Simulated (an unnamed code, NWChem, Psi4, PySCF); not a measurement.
# The cost of calculations on BNH4

BNH4 (SMILES [BH2-]N) has 6 atoms, and is taken here with a charge of −1 and with spin multiplicity 2.

Neighbour distances: B–N 1.57 Å, N–H 1.02 to 1.03 Å, B–H 1.25 to 1.27 Å. Single points, run with the unnamed code. Settings: STO-3G (14 functions); unrestricted. Hardware for each run: 1 thread of an Arm Neoverse V2.

| Method | Energy (hartree) | Correlation energy (hartree) | Wall time | Notes |
| --- | --- | --- | --- | --- |
| BLYP | −80.68978 | – | 1.2 s |  |
| PBE | −80.62442 | – | 1.2 s |  |
| r²SCAN | −80.70617 | – | 2.5 s |  |
| HF | −80.20931 | – | 0.06 s |  |
| B3LYP | −80.75582 | – | 1.3 s |  |
| HSE06 | −80.64584 | – | 1.6 s |  |
| PBE0 | −80.65144 | – | 1.2 s |  |
| B2PLYP | −80.59335 | – | 1.2 s | 2 frozen orbitals |
| MP2 | −80.28458 | −0.07527 | 0.06 s | 2 frozen orbitals |
| RPA@PBE | −80.37303 | −0.17203 | 1.3 s | 2 frozen orbitals |
| CCSD(T) | −80.31439 | −0.10508 | 0.14 s | 2 frozen orbitals |
| CCSDT | −80.31463 | −0.10533 | 0.42 s | 2 frozen orbitals |
| CCSDT(Q) | −80.31466 | −0.10535 | 0.62 s | 2 frozen orbitals |
| CCSDTQ | −80.31466 | −0.10535 | 24 s | 2 frozen orbitals |
| full CI | −80.31465 | – | 4.2 s | 2 frozen orbitals |

No ratio to PBE is drawn for the higher levels, because of different settings or searches for a lower state. CCSDTQ lies 0.27 millihartree below CCSD(T).

The geometry is the same as above. Single points, computed with PySCF 2.14.0. Settings: STO-3G (14 functions); unrestricted. Each one ran with 1 thread of an Arm Neoverse V1.

| Method | Energy (hartree) | Correlation energy (hartree) | Notes |
| --- | --- | --- | --- |
| PBE | −80.62442 | – |  |
| r²SCAN | −80.70617 | – |  |
| PBE0 | −80.65144 | – |  |
| B2PLYP | −80.59335 | – | 2 frozen orbitals |
| MP2 | −80.28458 | −0.07527 | 2 frozen orbitals |
| CISD | −80.30925 | −0.09994 | 2 frozen orbitals |
| CCSD(T) | −80.31439 | −0.10508 | 2 frozen orbitals |
| CCSDT | −80.31463 | −0.10533 | 2 frozen orbitals |

The highest filled level lies above zero in at least one run, where the extra charge is then held only by the finite basis. CCSDT lies 0.24 millihartree below CCSD(T).

The geometry is the same as above. Single points, run with Psi4 1.11.

| Method | Basis | Energy (hartree) | Correlation energy (hartree) | Hardware | Notes |
| --- | --- | --- | --- | --- | --- |
| SVWN5 | pcseg-1 (48 functions) | −81.17056 | – | 1 thread, Intel Xeon Platinum 8488C (Sapphire Rapids) | unrestricted |
| B3LYP | 6-31G* (38 functions) | −81.93976 | – | 1 thread, Intel Xeon Platinum 8488C (Sapphire Rapids) | unrestricted; Cartesian functions; also forces |
| B2PLYP | 6-31G (26 functions) | −81.77260 | – | 1 thread, Intel Xeon Platinum 8488C (Sapphire Rapids) | 2 frozen orbitals; unrestricted; density fitting for correlation |
| MP2 | STO-3G (14 functions) | −80.28458 | −0.07527 | 1 thread, Intel Xeon Platinum 8488C (Sapphire Rapids) | 2 frozen orbitals; unrestricted |
| MP3 | 2ZaPa-NR (60 functions) | −81.72197 | −0.30713 | 1 thread, Intel Xeon Platinum 8259CL (Cascade Lake) | 2 frozen orbitals; unrestricted; fitted SCF |
| CCSD(T) | jun-cc-pV(D+d)Z (56 functions) | −81.69978 | −0.32218 | 1 thread, Intel Xeon Platinum 8259CL (Cascade Lake) | no frozen orbitals; restricted open-shell |

No ratio to SVWN5/pcseg-1 is drawn for the higher levels, since the runs differ in hardware or settings. The highest filled level lies above zero in at least one run, where the extra charge is then held only by the finite basis.

The geometry is the same as above. Single points, run with NWChem 7.3.0. Settings: unrestricted. Hardware for each run: 1 thread of an AMD EPYC 9R45 (Zen 5).

| Method | Basis | Energy (hartree) | Correlation energy (hartree) | Notes |
| --- | --- | --- | --- | --- |
| SVWN5 | pcseg-1 (48 functions) | −81.17056 | – | also forces |
| PBE0 | def2-SVP (48 functions) | −81.78608 | – | also forces |
| B2PLYP | 6-31G (26 functions) | −81.77260 | – | 2 frozen orbitals |
| MP2 | STO-3G (14 functions) | −80.28458 | −0.07527 | 2 frozen orbitals; also forces |

No ratio to SVWN5/pcseg-1 is drawn for PBE0/def2-SVP, B2PLYP/6-31G or MP2/STO-3G, since the runs differ in settings. The highest filled level lies above zero in at least one run, where the extra charge is then held only by the finite basis.

The CCSD(T)/jun-cc-pV(D+d)Z run was launched with `psi4 --qcschema bh4n.json -n 1 --memory 1600MB`.

Each time is the wall time of a single run on a host shared with other jobs, which makes it rough. The times of the unnamed code are those of a development build of December 2026. Unless noted, its times include a search for a lower state from other starts. The results hold for the settings shown, and need not be converged.
